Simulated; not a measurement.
# What HF and r²SCAN cost for AlSiPH2F

AlSiPH2F (SMILES [F][AlH][Si]#[PH+]) has 6 atoms, and is taken here with a charge of +1 and with spin multiplicity 1. A run at the r²SCAN-D4/def2-SVP level (78 basis functions) finished in 5.4 s, on 1 thread of an AMD EPYC (Zen 3). Every run below took under ten seconds.

Neighbour distances include: Si–P 2.09 Å, Al–Si 2.45 Å, Al–F 1.63 Å, P–H 1.42 Å. Single points, computed with an electronic-structure code. Each run used 1 thread of an AMD EPYC (Zen 3).

| Method | Basis | Energy (hartree) | HOMO–LUMO gap (eV) | Wall time | Notes |
| --- | --- | --- | --- | --- | --- |
| r²SCAN-D4 | def2-SVP (78 functions) | −973.56544 | 2.04 | 5.4 s | no search from other starts |
| HF | STO-3G (34 functions) | −960.53827 | – | 0.53 s |  |

No cost ratio is given, since the runs differ in settings.

The r²SCAN-D4/def2-SVP run was launched with `dft run input.yaml --threads 1 --pin off --max-ram 2610MiB --events-out events.jsonl --progress --plain --runs-dir runs`.

Times are wall-clock times, each measured once on a host shared with other jobs, which makes it rough. The program was a development build of December 2026, and later builds may differ in speed. Unless noted, its times include a search for a lower state from other starts. Results belong to these settings; their convergence is not shown here.
